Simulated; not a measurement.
The cost of calculations on Ni8BGe8

The system is a supercell of composition Ni8BGe8. A run at the r²SCAN level (17 atoms, 4×4×4 k mesh) finished in 17 s, on one NVIDIA H100 GPU and 2 threads of an AMD EPYC 7R13 (Zen 3).

Cell: 17 atoms, edges of 6.804, 7.953 and 6.421 Å, angles of 55.3°, 73.9° and 50.9°, 12.92 Å³ per atom. Single points with forces, run with an electronic-structure code. Settings: a 4×4×4 k mesh; no spin polarisation. Hardware for each run: one NVIDIA H100 GPU and 2 threads of an AMD EPYC 7R13 (Zen 3).

Method  Basis                         Gap (eV)  Largest force (eV/Å)  Wall time
LDA     PAW (an earlier set), 420 eV  none      0.163                 6.7 s
PBEsol  PAW (an earlier set), 420 eV  none      0.070                 4.4 s
r²SCAN  PAW (an earlier set), 500 eV  none      0.166                 17 s

No ratio to LDA is drawn for r²SCAN, since the runs differ in settings.

Each time is the wall time of a single run on a host shared with other jobs, which makes it rough. Other jobs may have used the GPU too. The program was a development build of December 2026, and later builds may differ in speed. Results belong to these settings; their convergence is not shown here.
